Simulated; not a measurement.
# How long does CCSD(T) take for B7H13?

B7H13 has 20 atoms, and is taken here as neutral and with spin multiplicity 1. A run at the CCSD(T)/def2-SVP level (163 basis functions) took 40 s, on 4 threads of an Arm Neoverse V1, building on an earlier run. Every run below took under a minute.

Neighbour distances: B–B 1.69 to 1.95 Å, B–H 1.20 to 1.43 Å. Single points, computed with an electronic-structure code. Settings: no search from other starts; started from an earlier run. Each run used 4 threads of an Arm Neoverse V1.

| Method | Basis | Energy (hartree) | Correlation energy (hartree) | HOMO–LUMO gap (eV) | Dipole (D) | Wall time | Notes |
| --- | --- | --- | --- | --- | --- | --- | --- |
| PBE-D4 | def2-TZVP (295 functions) | −181.47880 | – | 3.32 | 1.29 | 5.5 s | also forces |
| B97M-V | def2-TZVP (295 functions) | −181.86800 | – | 3.76 | – | 19 s |  |
| r²SCAN-D4 | def2-TZVP (295 functions) | −181.66022 | – | 3.65 | – | 8.0 s |  |
| BHLYP-D4 | def2-TZVP (295 functions) | −181.67171 | – | 7.16 | – | 6.0 s |  |
| LC-ωPBE | def2-TZVP (295 functions) | −181.64349 | – | 9.76 | – | 5.5 s |  |
| PBE0-D4 | def2-TZVP (295 functions) | −181.53703 | – | 5.19 | – | 7.0 s |  |
| MP2 | def2-TZVP (295 functions) | −181.11992 | −0.84395 | – | – | 6.5 s | 7 frozen orbitals |
| CCSD(T) | def2-SVP (163 functions) | −180.94754 | −0.85396 | – | – | 40 s | 7 frozen orbitals |

No ratio to PBE-D4/def2-TZVP is drawn for the higher levels, since the runs differ in settings.

The CCSD(T)/def2-SVP run was launched with `dft run in.yaml --threads 4 --pin off --events-out ev --progress --plain --max-ram 4787MiB`.

Times are wall-clock times, each measured once on a shared host, where other jobs can slow it. The program was a development build of December 2026, and later builds may differ in speed. Results belong to these settings; their convergence is not shown here.
